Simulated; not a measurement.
# How long does CCSD(T) take for C4H6GeN2?

C4H6GeN2 (SMILES [GeH3][c]1cncnc1) has 13 atoms, and is taken here as neutral and with spin multiplicity 1. A run at the CCSD(T)/def2-SVP level (146 basis functions) finished in 1.8 min, on 2 threads of an Intel Xeon at 2.5 GHz (Skylake/Cascade Lake).

Neighbour distances include: Ge–C 1.95 Å, C–N 1.33 Å, C–C 1.40 Å, Ge–H 1.54 Å. Single points, run with an electronic-structure code. Each one ran with 2 threads of an Intel Xeon at 2.5 GHz (Skylake/Cascade Lake).
- MP2 (def2-TZVPP, 318 functions; 15 frozen orbitals): 44 s; energy −2340.58323 hartree, correlation energy −1.27296 hartree
- CCSD(T) (def2-SVP, 146 functions; 15 frozen orbitals): 1.8 min; energy −2339.89227 hartree, correlation energy −1.14137 hartree

No cost ratio is given, since the runs differ in settings.

Another geometry was used too. Neighbour distances include: Ge–C 1.95 Å, C–N 1.32 Å, C–C 1.39 Å, Ge–H 1.49 Å. Single point, computed with an electronic-structure code. Settings: def2-SVP (146 functions); no search from other starts. r²SCAN-D4 took 5.4 s on 2 threads of an Intel Xeon at 2.5 GHz (Skylake/Cascade Lake). Result: energy −2341.90579 hartree, HOMO–LUMO gap 4.01 eV.

The CCSD(T)/def2-SVP run was launched with `dft run input.yaml --threads 2 --pin off --max-ram 5220MiB --events-out events.jsonl --progress --plain --runs-dir runs`.

Each time is the wall time of a single run on a shared host, where other jobs can slow it. The program was a development build of December 2026, and later builds may differ in speed. Unless noted, its times include a search for a lower state from other starts. Results belong to these settings; their convergence is not shown here.
